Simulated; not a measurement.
# How long does CCSD(T) take for Si2H3OClF?

Si2H3OClF (SMILES F[SiH2]O[SiH+]Cl) has 8 atoms, and is taken here with a charge of +1 and with spin multiplicity 1. A run at the CCSD(T)/def2-SVP level (97 basis functions) took 7.8 s, on 1 thread of an Intel Xeon Platinum 8488C (Sapphire Rapids). Every run below took under a minute.

Neighbour distances: Si–Cl 1.97 Å, Si–F 1.60 Å, Si–O 1.57 to 1.74 Å, Si–H 1.47 Å. Single points, computed with an electronic-structure code. Hardware for each run: 1 thread of an Intel Xeon Platinum 8488C (Sapphire Rapids).

| Method | Basis | Energy (hartree) | Correlation energy (hartree) | HOMO–LUMO gap (eV) | Wall time | Notes |
| --- | --- | --- | --- | --- | --- | --- |
| PBE0 | def2-TZVPD (239 functions) | −1215.48804 | – | 6.36 | 14 s | also forces |
| MP2 | def2-TZVPP (230 functions) | −1214.34134 | −0.87929 | – | 7.5 s | 17 frozen orbitals |
| CCSD(T) | def2-SVP (97 functions) | −1213.57802 | −0.72417 | – | 7.8 s | 17 frozen orbitals |

No ratio to PBE0/def2-TZVPD is drawn for MP2/def2-TZVPP or CCSD(T)/def2-SVP, since the runs differ in settings.

Another geometry was used too. Neighbour distances: Si–Cl 1.93 Å, Si–F 1.59 Å, Si–O 1.56 to 1.72 Å, Si–H 1.44 Å. Single point, run with an electronic-structure code. Settings: def2-SVP (97 functions); no search from other starts. r²SCAN-D4 took 1.8 s on 1 thread of an Intel Xeon Platinum 8488C (Sapphire Rapids). Result: energy −1215.29611 hartree, HOMO–LUMO gap 4.66 eV.

The CCSD(T)/def2-SVP run was launched with `dft run input.yaml --threads 1 --pin off --max-ram 2610MiB --events-out events.jsonl --progress --plain --runs-dir runs`.

Times are wall-clock times, each measured once on a shared host, where other jobs can slow it. The program was a development build of December 2026, and later builds may differ in speed. Unless noted, its times include a search for a lower state from other starts. Results belong to these settings; their convergence is not shown here.
